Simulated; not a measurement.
What r²SCAN and CCSD(T) cost for CH2CuLiOSi

CH2CuLiOSi (SMILES [Li][O][Si](=C)[Cu]) has 7 atoms, and is taken here as neutral and with spin multiplicity 1. A run at the CCSD(T)/def2-SVP level (96 basis functions) finished in 43 s, on 1 thread of an Intel Xeon at 2.5 GHz (Skylake/Cascade Lake).

Neighbour distances include: Cu–Si 2.23 Å, Si–O 1.62 Å, Si–C 1.72 Å, Li–O 1.61 Å. Single points, run with an electronic-structure code. Each one ran with 1 thread of an Intel Xeon at 2.5 GHz (Skylake/Cascade Lake).

Method   Basis                       Energy (hartree)  Correlation energy (hartree)  HOMO–LUMO gap (eV)  Dipole (D)  Wall time  Notes
PBE0     def2-TZVPD (203 functions)  −2051.66372       –                             3.16                7.68        33 s       also forces
MP2      def2-TZVPP (215 functions)  −2050.73023       −1.43301                      –                   –           32 s       12 frozen orbitals
CCSD(T)  def2-SVP (96 functions)     −2049.63815       −0.82616                      –                   –           43 s       12 frozen orbitals

No ratio to PBE0/def2-TZVPD is drawn for MP2/def2-TZVPP or CCSD(T)/def2-SVP, since the runs differ in settings.

Another geometry was used too. Neighbour distances include: Cu–Si 2.23 Å, Si–O 1.62 Å, Si–C 1.77 Å, Li–O 1.59 Å. Single point, run with an electronic-structure code. Settings: def2-SVP (96 functions); no search from other starts. r²SCAN-D4 took 6.9 s on 1 thread of an Intel Xeon at 2.5 GHz (Skylake/Cascade Lake). Result: energy −2051.57189 hartree.

The CCSD(T)/def2-SVP run was launched with:
    dft run input.yaml --threads 1 --pin off --max-ram 2610MiB --events-out events.jsonl --progress --plain --runs-dir runs

Times are wall-clock times, each measured once on a shared host, where other jobs can slow it. The times of the program are those of a development build of December 2026. Unless noted, its times include a search for a lower state from other starts. The results hold for the settings shown, and need not be converged.
